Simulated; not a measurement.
# What r²SCAN and CCSD(T) cost for C4H10P2

C4H10P2 (SMILES C1CPCCP1) has 16 atoms, and is taken here as neutral and with spin multiplicity 1. A run at the CCSD(T)/def2-SVP level (142 basis functions) took 20 s, on 4 threads of an Arm Neoverse V1.

Neighbour distances: C–P 1.88 to 1.89 Å, C–C 1.53 Å, P–H 1.43 Å, C–H 1.10 Å. Single points, computed with an electronic-structure code. Each run used 4 threads of an Arm Neoverse V1.
- MP2 (def2-TZVPP, 348 functions; 14 frozen orbitals): 9.6 s; energy −839.83541 hartree, correlation energy −0.99995 hartree
- CCSD(T) (def2-SVP, 142 functions; 14 frozen orbitals): 20 s; energy −839.34560 hartree, correlation energy −0.91851 hartree

No cost ratio is given, since the runs differ in settings.

Another geometry was used too. Neighbour distances: C–P 1.86 to 1.87 Å, C–C 1.52 Å, P–H 1.40 Å, C–H 1.09 to 1.10 Å. Single point, run with an electronic-structure code. Settings: def2-SVP (142 functions); no search from other starts. r²SCAN-D4 took 2.0 s on 4 threads of an Arm Neoverse V1. Result: energy −840.66219 hartree.

The CCSD(T)/def2-SVP run was launched with `dft run input.yaml --threads 4 --pin off --max-ram 7830MiB --events-out events.jsonl --progress --plain --runs-dir runs`.

Each time is the wall time of a single run on a shared host, where other jobs can slow it. The program was a development build of December 2026, and later builds may differ in speed. Unless noted, its times include a search for a lower state from other starts. The results hold for the settings shown, and need not be converged.
